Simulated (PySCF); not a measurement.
# Timings for C3H4NO: CAM-B3LYP and PBE0

C3H4NO has 9 atoms, and is taken here with a charge of +1 and with spin multiplicity 1. An NMR calculation at the PBE0/pcSseg-2 level (236 basis functions) took 33 s in PySCF, on 1 thread of an AMD EPYC 7R43 (Zen 3). Every run below took under a minute.

Neighbour distances include: C–N 1.15 Å, C–C 1.21 to 1.36 Å, O–H 0.96 Å, N–H 1.15 Å. No bond of normal length joins C3H2N and H2O, which come within 1.33 Å. TDDFT calculation with polarisability, computed with PySCF 2.14.0 (with in-house routines). Settings: def2-SVPD (135 functions); density fitting. CAM-B3LYP (6 singlets and 2 triplets) took 12 s on 1 thread of an AMD EPYC 7R43 (Zen 3). Result: lowest singlet excitation 4.84 eV, HOMO–LUMO gap 9.46 eV.

The geometry is the same as above. NMR calculation with field gradients, run with PySCF 2.14.0 (with in-house routines). Settings: pcSseg-2 (236 functions); density fitting. PBE0 took 33 s on 1 thread of an AMD EPYC 7R43 (Zen 3). Result: mean C shielding 98.5 ppm, mean H shielding 24.22 ppm, HOMO–LUMO gap 7.00 eV.

Times are wall-clock times, each measured once on a shared host, where other jobs can slow it. Results belong to these settings; their convergence is not shown here.
